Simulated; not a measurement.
Timings for C24H14: PBE, B3LYP and more

C24H14 has 38 atoms, and is taken here with a charge of +2 and with spin multiplicity 1. A run at the B3LYP/def2-TZVP level (828 basis functions) took 42 s, on 8 threads of an Intel Xeon 6975P-C (Granite Rapids). Every run below took under five minutes.

Neighbour distances: C–C 1.38 to 1.48 Å, C–H 1.09 Å. Single points, run with an electronic-structure code. Settings: def2-TZVP (828 functions). Each one ran with 8 threads of an Intel Xeon 6975P-C (Granite Rapids).

Method   Energy (hartree)  Wall time
PBE      −921.55833        18 s
HF       −916.75779        2.1 min
B3LYP    −922.72981        42 s
PBE0     −921.62546        41 s
ωB97X-V  −922.45307        77 s

With matching settings and hardware, PBE0 took about 2.2 times as long as PBE.

The B3LYP run was launched with:
    dft run input.yaml --threads 8 --pin off --max-ram 20480MiB --backend cpu --events-out ev --progress --plain --runs-dir out

Each time is the wall time of a single run on a shared host, where other jobs can slow it. The program was a development build of December 2026, and later builds may differ in speed. Unless noted, its times include a search for a lower state from other starts. Results belong to these settings; their convergence is not shown here.
